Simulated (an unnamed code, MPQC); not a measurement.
# MgH at 2 levels of theory: results, times and hardware

MgH has 2 atoms, and is taken here with a charge of −1 and with spin multiplicity 1. A geometry optimisation at the PBE0/def2-TZVPD level (44 basis functions) took 1.7 s in the unnamed code, on 1 thread of an Arm Neoverse V2. Every run below took under a minute.

Neighbour distances at the start: Mg–H 1.66 Å. Geometry optimisation, run with the unnamed code. Settings: def2-TZVPD (44 functions). PBE0 took 1.7 s on 1 thread of an Arm Neoverse V2. Result: energy −200.53875 hartree.

Another geometry was used too. Neighbour distances: Mg–H 1.85 Å. Single point, computed with MPQC 2.3.1. Settings: aug-cc-pVTZ (73 functions); unrestricted; started from an earlier run. HF took 10 s on 1 thread of an Intel Xeon Platinum 8375C (Ice Lake). Result: energy −200.15541 hartree.

The PBE0/def2-TZVPD run was launched with `dft run in.yaml --threads 1 --pin off --events-out ev --progress --plain --max-ram 2176MiB`.

Times are wall-clock times, each measured once on a host shared with other jobs, which makes it rough. The times of the unnamed code are those of a development build of December 2026. Unless noted, its times include a search for a lower state from other starts. The results hold for the settings shown, and need not be converged.
